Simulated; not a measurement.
C2H5OSi at 6 levels of theory: results, times and hardware

C2H5OSi has 9 atoms, and is taken here with a charge of +1 and with spin multiplicity 1. A run at the CCSD(T)/def2-TZVPP level (205 basis functions) finished in 72 s, on 2 threads of an Arm Neoverse V1. Every run below took under five minutes.

Neighbour distances include: Si–C 1.72 to 1.85 Å, C–O 1.28 Å, Si–H 1.47 Å, O–H 0.97 Å. Single points, computed with an electronic-structure code. Settings: def2-TZVPP (205 functions). Each run used 2 threads of an Arm Neoverse V1.

Method     Energy (hartree)  Correlation energy (hartree)  HOMO–LUMO gap (eV)  Wall time  Notes
PBE-D4     −443.31785        –                             –                   2.1 s
r²SCAN-D4  −443.53175        –                             –                   4.8 s
B3LYP-D4   −443.67619        –                             –                   2.8 s
PBE0-D4    −443.34214        –                             3.19                3.1 s
ωB97M-V    −443.55024        –                             –                   9.0 s
CCSD(T)    −442.88925        −0.73035                      –                   72 s       8 frozen orbitals

At the same numerical settings on the same kind of machine, r²SCAN-D4 took about 2.3 times as long as PBE-D4, ωB97M-V about 4.3 times and CCSD(T) about 34 times.

The CCSD(T) run was launched with:
    dft run in.yaml --threads 2 --pin off --events-out ev --progress --plain --max-ram 4352MiB

Each time is the wall time of a single run on a host shared with other jobs, which makes it rough. The times of the program are those of a development build of December 2026. Unless noted, its times include a search for a lower state from other starts. Results belong to these settings; their convergence is not shown here.
